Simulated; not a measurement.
# The cost of calculations on Pt5Bi

Pt5Bi has 6 atoms, and is taken here with a charge of −1 and with spin multiplicity 1. A run at the RPA@PBE/def2-TZVPD level (271 basis functions) took 1.7 min, on 4 threads of an Arm Neoverse V1, building on an earlier run. Every run below took under five minutes.

Neighbour distances: Pt–Bi 2.71 to 2.72 Å, Pt–Pt 2.57 to 2.72 Å. Single points, computed with an electronic-structure code. Settings: def2-TZVPD (271 functions); no search from other starts; core potential; started from an earlier run. Hardware for each run: 4 threads of an Arm Neoverse V1.

| Method | Energy (hartree) | Correlation energy (hartree) | HOMO–LUMO gap (eV) | Wall time | Notes |
| --- | --- | --- | --- | --- | --- |
| PBE-D4 | −811.96742 | – | 0.30 | 11 s | also forces |
| r²SCAN-D4 | −812.02268 | – | 0.42 | 19 s |  |
| PBE0-D4 | −811.58800 | – | 1.62 | 18 s |  |
| r²SCANh-D4 | −811.84123 | – | 0.93 | 28 s |  |
| ωB97M-V | −811.02183 | – | 4.89 | 80 s |  |
| B2PLYP | −810.49250 | – | – | 31 s | 4 frozen orbitals |
| MP2 | −808.65131 | −2.96654 | – | 2.2 min | 4 frozen orbitals |
| RPA@PBE | −809.11520 | −3.62662 | – | 1.7 min | 4 frozen orbitals |

No ratio to PBE-D4 is drawn for the higher levels, since the runs differ in settings.

The RPA@PBE run was launched with `dft run in.yaml --threads 4 --pin off --events-out ev --progress --plain --max-ram 4787MiB`.

Each time is the wall time of a single run on a shared host, where other jobs can slow it. The times of the program are those of a development build of December 2026. Results belong to these settings; their convergence is not shown here.
